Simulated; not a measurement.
# GaAlSiH5 at 2 levels of theory: results, times and hardware

GaAlSiH5 has 8 atoms, and is taken here with a charge of −1 and with spin multiplicity 1. A run at the r²SCAN-D4/def2-SVPD level (126 basis functions) took 2.0 s, on 2 threads of an Intel Xeon Platinum 8375C (Ice Lake).

Neighbour distances: Ga–Si 2.61 Å, Ga–Al 3.01 Å, Al–H 1.56 to 1.64 Å. No bond of normal length joins GaAlSiH3, H and H, which come within 2.09 Å. Single points, run with an electronic-structure code. Hardware for each run: 2 threads of an Intel Xeon Platinum 8375C (Ice Lake).

| Method | Basis | Energy (hartree) | HOMO–LUMO gap (eV) | Wall time | Notes |
| --- | --- | --- | --- | --- | --- |
| r²SCAN-D4 | def2-SVPD (126 functions) | −2459.15657 | 0.46 | 2.0 s | no search from other starts |
| HF | STO-3G (41 functions) | −2427.84113 | – | 1.2 s |  |

No cost ratio is given, since the runs differ in settings. The highest filled level lies above zero in at least one run, where the extra charge is then held only by the finite basis.

The r²SCAN-D4/def2-SVPD run was launched with `dft run input.yaml --threads 2 --pin off --max-ram 4350MiB --events-out events.jsonl --progress --plain --runs-dir runs`.

Each time is the wall time of a single run on a host shared with other jobs, which makes it rough. The program was a development build of December 2026, and later builds may differ in speed. Unless noted, its times include a search for a lower state from other starts. Results belong to these settings; their convergence is not shown here.
